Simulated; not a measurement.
# CH5ClN2Si at 8 levels of theory: results, times and hardware

CH5ClN2Si (SMILES N=C(N)[SiH2]Cl) has 10 atoms, and is taken here as neutral and with spin multiplicity 1. A run at the CCSD(T)/def2-TZVPP level (247 basis functions) took 2.3 min, on 4 threads of an Arm Neoverse V1. Every run below took under five minutes.

Neighbour distances include: Si–Cl 2.07 Å, Si–C 1.88 Å, C–N 1.28 to 1.35 Å, Si–H 1.48 Å. Single points, computed with an electronic-structure code. Each one ran with 4 threads of an Arm Neoverse V1.

| Method | Basis | Energy (hartree) | Correlation energy (hartree) | HOMO–LUMO gap (eV) | Dipole (D) | Wall time | Notes |
| --- | --- | --- | --- | --- | --- | --- | --- |
| PBE-D4 | def2-TZVPP (247 functions) | −899.93034 | – | 4.97 | 2.77 | 2.5 s | also forces |
| r²SCAN-D4 | def2-TZVPP (247 functions) | −900.30299 | – | 5.39 | 2.79 | 4.8 s | also forces |
| B3LYP-D4 | def2-TZVPP (247 functions) | −900.49384 | – | 6.75 | 2.71 | 4.7 s | also forces |
| PBE0-D4 | def2-TZVPP (247 functions) | −900.00043 | – | 7.20 | – | 3.1 s |  |
| ωB97X-V | def2-TZVPP (247 functions) | −900.27925 | – | 11.79 | – | 8.0 s |  |
| B2PLYP | def2-TZVPP (247 functions) | −900.06980 | – | – | – | 6.0 s | 13 frozen orbitals |
| MP2 | def2-QZVPP (461 functions) | −899.22013 | −0.95144 | – | – | 22 s | 13 frozen orbitals |
| CCSD(T) | def2-TZVPP (247 functions) | −899.20569 | −0.96579 | – | – | 2.3 min | 13 frozen orbitals |

On like hardware and at like settings, r²SCAN-D4/def2-TZVPP took about 1.9 times as long as PBE-D4/def2-TZVPP, and B3LYP-D4/def2-TZVPP about 1.9 times. No ratio to PBE-D4/def2-TZVPP is drawn for the other higher levels, since the runs differ in settings.

The CCSD(T)/def2-TZVPP run was launched with `dft run in.yaml --threads 4 --pin off --events-out ev --progress --plain --max-ram 10444MiB`.

Times are wall-clock times, each measured once on a host shared with other jobs, which makes it rough. The times of the program are those of a development build of December 2026. Unless noted, its times include a search for a lower state from other starts. Results belong to these settings; their convergence is not shown here.
